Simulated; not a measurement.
# CH2AlSi at 3 levels of theory: results, times and hardware

CH2AlSi (SMILES [AlH][C]#[SiH]) has 5 atoms, and is taken here as neutral and with spin multiplicity 2. A geometry optimisation at the PBE0-D4/def2-TZVP level (117 basis functions) took 75 s, on 2 threads of an Arm Neoverse V1. Every run below took under five minutes.

Neighbour distances at the start: Si–C 1.72 Å, Al–C 1.97 Å, Si–H 1.46 Å, Al–H 1.68 Å. Geometry optimisations, run with an electronic-structure code. Settings: unrestricted.
- PBE-D4 (def2-SVP, 60 functions): 94 s on 1 thread of an Arm Neoverse N1; energy −570.54016 hartree, dipole 2.18 D
- PBE0-D4 (def2-TZVP, 117 functions): 75 s on 2 threads of an Arm Neoverse V1; energy −570.82134 hartree, dipole 2.00 D

No ratio is drawn from the two times, since the runs differ in hardware and settings.

Another geometry was used too. Neighbour distances: Si–C 1.72 Å, Al–C 1.96 Å, Si–H 1.46 Å, Al–H 1.67 Å. Single point, run with an electronic-structure code. Settings: def2-SVP (60 functions); unrestricted; no search from other starts. r²SCAN-D4 took 4.2 s on 1 thread of an Arm Neoverse V1. Result: energy −570.74086 hartree.

The PBE0-D4/def2-TZVP run was launched with `dft run in.yaml --threads 2 --pin off --events-out ev --progress --plain --max-ram 4352MiB`.

Each time is the wall time of a single run on a shared host, where other jobs can slow it. The program was a development build of December 2026, and later builds may differ in speed. Unless noted, its times include a search for a lower state from other starts. Results belong to these settings; their convergence is not shown here.
